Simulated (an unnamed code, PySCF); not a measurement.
C4H9Cl at 15 levels of theory: results, times and hardware

C4H9Cl (SMILES CCC(C)Cl) has 14 atoms, and is taken here as neutral and with spin multiplicity 1. A run at the CCSD(T)/def2-TZVPP level (292 basis functions) needed 4.3 min in the unnamed code, on 4 threads of an Arm Neoverse V2.

Neighbour distances: C–Cl 1.81 Å, C–C 1.51 to 1.52 Å, C–H 1.09 to 1.10 Å. Single points, computed with the unnamed code. Hardware for each run: 4 threads of an Arm Neoverse V2.

Method        Basis                         Energy (hartree)  Correlation energy (hartree)  HOMO–LUMO gap (eV)  Dipole (D)  Wall time  Notes
LDA           def2-TZVPP (292 functions)    −615.13166        –                             6.60                –           1.4 s
BLYP-D4       def2-TZVPP (292 functions)    −618.04628        –                             6.66                –           2.2 s
B97M-V        def2-TZVPP (292 functions)    −618.01504        –                             7.47                –           9.5 s
r²SCAN-D4     def2-TZVPP (292 functions)    −617.99909        –                             7.33                2.14        4.9 s      also forces
HF            ANO-RCC-VTZP (280 functions)  −617.77648        –                             –                   2.35        9.0 s      also forces
CAM-B3LYP-D4  def2-TZVPP (292 functions)    −618.05597        –                             11.54               –           3.7 s
HSE06-D4      def2-TZVPP (292 functions)    −617.77034        –                             8.41                –           3.4 s
PBE0-D4       def2-TZVPP (292 functions)    −617.78903        –                             9.20                –           3.1 s
B2PLYP        def2-TZVPP (292 functions)    −617.84249        –                             –                   –           6.0 s      9 frozen orbitals
MP2           def2-QZVPP (568 functions)    −617.27525        −0.96229                      –                   –           34 s       9 frozen orbitals
RPA@PBE       def2-TZVPP (292 functions)    −617.75329        −1.50989                      –                   –           6.0 s      9 frozen orbitals
CCSD(T)       def2-TZVPP (292 functions)    −617.28960        −0.99686                      –                   –           4.3 min    9 frozen orbitals

With matching settings and hardware, B2PLYP/def2-TZVPP took about 4.5 times as long as LDA/def2-TZVPP, RPA@PBE/def2-TZVPP about 4.5 times and CCSD(T)/def2-TZVPP about 190 times. No ratio to LDA/def2-TZVPP is drawn for r²SCAN-D4/def2-TZVPP or MP2/def2-QZVPP, since the runs differ in settings.

Another geometry was used too. Neighbour distances: C–Cl 1.83 Å, C–C 1.52 Å, C–H 1.09 to 1.10 Å. Single points, computed with PySCF 2.14.0. Settings: def2-TZVPD (275 functions); density fitting. Hardware for each run: 4 threads of an Intel Xeon Platinum 8488C (Sapphire Rapids).

Method   Energy (hartree)  HOMO–LUMO gap (eV)  Dipole (D)
PBE      −617.70948        6.34                2.20
r²SCAN   −617.99422        6.99                2.28
HF       −616.29072        13.44               2.45
ωB97M-V  −618.00687        11.68               2.24

The CCSD(T)/def2-TZVPP run was launched with:
    dft run in.yaml --threads 4 --pin off --events-out ev --progress --plain --max-ram 10444MiB

Times are wall-clock times, each measured once on a host shared with other jobs, which makes it rough. The unnamed code was a development build of December 2026, and later builds may differ in speed. Unless noted, its times include a search for a lower state from other starts. Results belong to these settings; their convergence is not shown here.
